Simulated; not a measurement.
# How long does r²SCAN take for NiH2O2?

The system is a crystal of composition NiH2O2. A run at the r²SCAN level (5 atoms, 10×10×6 k mesh) finished in 2.0 min, on 1 thread of an Arm Neoverse V1. Every run below took under five minutes.

Cell: 5 atoms, space group C2, edges of 3.153, 3.153 and 4.663 Å, angles of 90.5°, 90.5° and 60°, 8.03 Å³ per atom. Single points with forces, stress and populations, run with an electronic-structure code. Settings: a 10×10×6 k mesh; spin-polarised.
- PBE-D3(BJ) (plane waves to 420 eV with PAW): 46 s on 1 thread of an Arm Neoverse V2; gap 1.19 eV, pressure −2.6 GPa, largest force 0.249 eV/Å, net moment 2.00 μB
- r²SCAN (plane waves to 500 eV with PAW): 2.0 min on 1 thread of an Arm Neoverse V1; gap 2.65 eV, pressure −4.9 GPa, largest force 0.438 eV/Å, net moment 2.00 μB

No ratio is drawn from the two times, since the runs differ in hardware and settings.

The r²SCAN run was launched with `dft run input.yaml --threads 1 --pin off --max-ram 2560MiB --backend cpu --events-out ev --progress --plain --runs-dir out`.

Times are wall-clock times, each measured once on a shared host, where other jobs can slow it. The program was a development build of December 2026, and later builds may differ in speed. With spin, its times can include a search for a lower state. Gaps are read on the k mesh, which can miss the band edges. Some runs may not have reached the lowest state. The results hold for the settings shown, and need not be converged.
